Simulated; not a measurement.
# CH3AlCl2 at 2 levels of theory: results, times and hardware

CH3AlCl2 has 7 atoms, and is taken here as neutral and with spin multiplicity 1. A run at the r²SCAN-D4/def2-SVP level (83 basis functions) needed 1.6 s, on 2 threads of an Arm Neoverse V1. Every run below took under ten seconds.

Neighbour distances: Al–Cl 2.03 to 2.27 Å, C–Cl 1.96 Å, Al–C 1.89 Å, C–H 1.10 Å. No bond of normal length joins CHAlCl2, H and H, which come within 0.82 Å. Single points, run with an electronic-structure code. Hardware for each run: 2 threads of an Arm Neoverse V1.

| Method | Basis | Energy (hartree) | Wall time | Notes |
| --- | --- | --- | --- | --- |
| r²SCAN-D4 | def2-SVP (83 functions) | −1202.16174 | 1.6 s | no search from other starts |
| HF | STO-3G (35 functions) | −1187.22540 | 0.14 s |  |

No cost ratio is given, since the runs differ in settings.

The r²SCAN-D4/def2-SVP run was launched with `dft run input.yaml --threads 2 --pin off --max-ram 4350MiB --events-out events.jsonl --progress --plain --runs-dir runs`.

Each time is the wall time of a single run on a host shared with other jobs, which makes it rough. The program was a development build of December 2026, and later builds may differ in speed. Unless noted, its times include a search for a lower state from other starts. The results hold for the settings shown, and need not be converged.
